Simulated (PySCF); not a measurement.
Timings for C8H7N: PBE0 and B3LYP

C8H7N (SMILES C1=CC1c1cccnc1) has 16 atoms, and is taken here as neutral and with spin multiplicity 1. A run at the B3LYP/cc-pVDZ level (161 basis functions) needed 5.1 s in PySCF, on 1 thread of an AMD EPYC 9R05.

Neighbour distances: C–N 1.32 Å, C–C 1.30 to 1.51 Å, C–H 1.06 to 1.09 Å. Single points, run with PySCF 2.14.0 (with in-house routines). Settings: density fitting. Each run used 1 thread of an AMD EPYC 9R05.

Method  Basis                     Energy (hartree)  HOMO–LUMO gap (eV)  Dipole (D)  Wall time  Notes
B3LYP   cc-pVDZ (161 functions)   −363.73874        5.86                3.81        5.1 s      continuum solvent, dimethylsulfoxide
PBE0    def2-SVP (161 functions)  −363.03000        6.27                3.72        4.8 s      continuum solvent, chloroform

No ratio is drawn from the two times, since the runs differ in settings.

Times are wall-clock times, each measured once on a shared host, where other jobs can slow it. The results hold for the settings shown, and need not be converged.
